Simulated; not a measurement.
# CH6BN: results and run times by method

CH6BN has 9 atoms, and is taken here as neutral and with spin multiplicity 1. A geometry optimisation at the PBE0-D4/def2-SVPD level (108 basis functions) took 30 s, on 2 threads of an Intel Xeon Platinum 8488C (Sapphire Rapids).

Neighbour distances at the start: B–C 1.55 Å, N–H 1.01 to 1.03 Å, C–H 1.10 to 1.11 Å. No bond of normal length joins CH3B and NH3, which come within 2.39 Å. Geometry optimisation, run with an electronic-structure code. Settings: def2-SVPD (108 functions). PBE0-D4 took 30 s on 2 threads of an Intel Xeon Platinum 8488C (Sapphire Rapids). Result: energy −120.95783 hartree, dipole 4.10 D.

Neighbour distances at the start: B–C 1.56 Å, N–H 1.03 to 1.04 Å, C–H 1.11 to 1.12 Å. No bond of normal length joins CH3B and NH3, which come within 2.39 Å. Geometry optimisation, run with an electronic-structure code. Settings: def2-SVP (72 functions). PBE took 5.9 s on 1 thread of an AMD EPYC 9R45 (Zen 5). Result: energy −120.92056 hartree, dipole 3.58 D.

The PBE0-D4/def2-SVPD run was launched with `dft run input.yaml --threads 2 --pin off --max-ram 3072MiB --backend cpu --events-out ev --progress --plain --runs-dir out`.

Each time is the wall time of a single run on a host shared with other jobs, which makes it rough. The times of the program are those of a development build of December 2026. Unless noted, its times include a search for a lower state from other starts. Results belong to these settings; their convergence is not shown here.
